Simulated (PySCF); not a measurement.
# The cost of calculations on Ge2NH7Se

Ge2NH7Se (SMILES [NH2][GeH2][Se][GeH3]) has 11 atoms, and is taken here as neutral and with spin multiplicity 1. An NMR calculation at the B3LYP/pcSseg-1 level (175 basis functions) finished in 16 s in PySCF, on 1 thread of an Intel Xeon 6975P-C (Granite Rapids). Every run below took under a minute.

Neighbour distances: Ge–Se 2.35 to 2.37 Å, Ge–N 1.83 Å, Ge–H 1.54 to 1.55 Å, N–H 1.02 Å. NMR calculations, computed with PySCF 2.14.0 (with in-house routines). Settings: pcSseg-1 (175 functions); density fitting.

| Method | Mean H shielding (ppm) | HOMO–LUMO gap (eV) | Wall time | Hardware |
| --- | --- | --- | --- | --- |
| KT2 | 27.44 | 4.63 | 22 s | 1 thread, Intel Xeon 6975P-C (Granite Rapids) |
| PBE | 27.43 | 4.64 | 21 s | 1 thread, Intel Xeon 6975P-C (Granite Rapids) |
| B3LYP | 27.77 | 6.15 | 16 s | 1 thread, Intel Xeon 6975P-C (Granite Rapids) |
| PBE0 | 27.64 | 6.66 | 42 s | 1 thread, Arm Neoverse N1 |

At the same numerical settings on the same kind of machine, B3LYP took about 0.75 times as long as PBE. A ratio under one can come from fewer iterations or a quieter host. No ratio to PBE is drawn for PBE0, since the runs differ in hardware.

Each time is the wall time of a single run on a host shared with other jobs, which makes it rough. The results hold for the settings shown, and need not be converged.
